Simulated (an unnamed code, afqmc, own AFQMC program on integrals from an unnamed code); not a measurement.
What PBE cost for YH2O2

YH2O2 has 5 atoms, and is taken here as neutral and with spin multiplicity 4, which need not be its ground state. A run at the AFQMC/CISD/def2-TZVP level (114 basis functions) finished in afqmc, on one NVIDIA H100 GPU and 2 threads of an AMD EPYC 7R13 (Zen 3), building on an earlier run.

Neighbour distances: Y–O 2.20 Å, O–H 0.97 Å. Single points, computed with the unnamed code. Settings: unrestricted; core potential.

Method   Basis                       Energy (hartree)  Correlation energy (hartree)  Wall time  Hardware                                           Notes
PBE      def2-TZVP (114 functions)   −189.81026        –                             21 s       1 thread, AMD EPYC 7R13 (Zen 3)
r²SCAN   def2-TZVP (114 functions)   −189.90764        –                             35 s       1 thread, AMD EPYC 7R13 (Zen 3)
B3LYP    def2-TZVP (114 functions)   −189.97445        –                             23 s       1 thread, AMD EPYC 7R13 (Zen 3)
PBE0     def2-TZVP (114 functions)   −189.78365        –                             17 s       1 thread, AMD EPYC 7R13 (Zen 3)
ωB97M-V  def2-TZVP (114 functions)   −189.82284        –                             69 s       1 thread, AMD EPYC 7R13 (Zen 3)
B2PLYP   def2-TZVP (114 functions)   −189.71114        –                             2.1 min    1 thread, AMD EPYC 7R13 (Zen 3)                    6 frozen orbitals
MP2      def2-QZVPP (255 functions)  −189.34769        −0.54715                      8.5 s      1 × NVIDIA H100 + 1 thread, AMD EPYC 7R13 (Zen 3)  6 frozen orbitals

No ratio to PBE/def2-TZVP is drawn for the higher levels, because of different hardware or settings or searches for a lower state.

The geometry is the same as above. Single point, run with afqmc (an in-house AFQMC program). Settings: def2-TZVP (114 functions); unrestricted; 17 correlated electrons; integrals made beforehand; AFQMC/CISD (phaseless, with the CISD trial state; statistical error 0.32 millihartree) on one NVIDIA H100 GPU and 2 threads of an AMD EPYC 7R13 (Zen 3). Result: energy −189.32199 hartree.

The AFQMC/CISD/def2-TZVP run was launched with:
    afqmc ham --method phaseless --trial cisd --walkers 1200 --populations 20 --least-time 60 --time-step 0.005 --steps-per-block 50 --equilibration-blocks 40 --max-blocks 4000 --target-error 0.00024 --factor-cut 1e-05 --start spin_pure --seed 4358 --release-times 0.24,0.6,1.2,1.8,2.6 --release-step 0.04 --release-every 4 --taylor-order 6

Each time is the wall time of a single run on a shared host, where other jobs can slow it. Other jobs may have used the GPU too. The times of the unnamed code are those of a development build of December 2026. Unless noted, its times include a search for a lower state from other starts. The results hold for the settings shown, and need not be converged.
